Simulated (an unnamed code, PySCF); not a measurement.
Timings for C5H10Se: r²SCAN and more

C5H10Se (SMILES CCCCC=[Se]) has 16 atoms, and is taken here as neutral and with spin multiplicity 1.

Neighbour distances: C–Se 1.75 Å, C–C 1.48 to 1.54 Å, C–H 1.09 Å. Single points, run with the unnamed code. Each one ran with 4 threads of an Arm Neoverse V2.

Method     Basis                     Energy (hartree)  Wall time  Notes
r²SCAN-D4  def2-SVP (152 functions)  −2597.51252       2.1 s      no search from other starts
HF         STO-3G (53 functions)     −2566.37699       0.20 s

No cost ratio is given, since the runs differ in settings.

Another geometry was used too. Neighbour distances: C–Se 1.75 Å, C–C 1.48 to 1.53 Å, C–H 1.09 to 1.10 Å. TDDFT calculation with polarisability and fields on a grid, computed with PySCF 2.14.0 (with in-house routines). Settings: def2-SVPD (221 functions); density fitting; PBE0 (6 singlets and 2 triplets). Result: lowest singlet excitation 2.10 eV, HOMO–LUMO gap 3.77 eV.

The r²SCAN-D4/def2-SVP run was launched with:
    dft run input.yaml --threads 4 --pin off --max-ram 7830MiB --events-out events.jsonl --progress --plain --runs-dir runs

Times are wall-clock times, each measured once on a shared host, where other jobs can slow it. The unnamed code was a development build of December 2026, and later builds may differ in speed. Unless noted, its times include a search for a lower state from other starts. Results belong to these settings; their convergence is not shown here.
